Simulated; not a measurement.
# What HF and r²SCAN cost for C4H4Cl2

C4H4Cl2 (SMILES CC1=CC1(Cl)Cl) has 10 atoms, and is taken here as neutral and with spin multiplicity 1. A run at the r²SCAN-D4/def2-SVP level (112 basis functions) took 2.0 s, on 2 threads of an Intel Xeon at 2.7 GHz. Every run below took under ten seconds.

Neighbour distances: C–Cl 1.78 Å, C–C 1.32 to 1.48 Å, C–H 1.06 to 1.09 Å. Single points, run with an electronic-structure code. Hardware for each run: 2 threads of an Intel Xeon at 2.7 GHz.

| Method | Basis | Energy (hartree) | Wall time | Notes |
| --- | --- | --- | --- | --- |
| r²SCAN-D4 | def2-SVP (112 functions) | −1074.59923 | 2.0 s | no search from other starts |
| HF | STO-3G (42 functions) | −1061.00221 | 0.28 s |  |

No cost ratio is given, since the runs differ in settings.

The r²SCAN-D4/def2-SVP run was launched with `dft run input.yaml --threads 2 --pin off --max-ram 4350MiB --events-out events.jsonl --progress --plain --runs-dir runs`.

Each time is the wall time of a single run on a host shared with other jobs, which makes it rough. The times of the program are those of a development build of December 2026. Unless noted, its times include a search for a lower state from other starts. The results hold for the settings shown, and need not be converged.
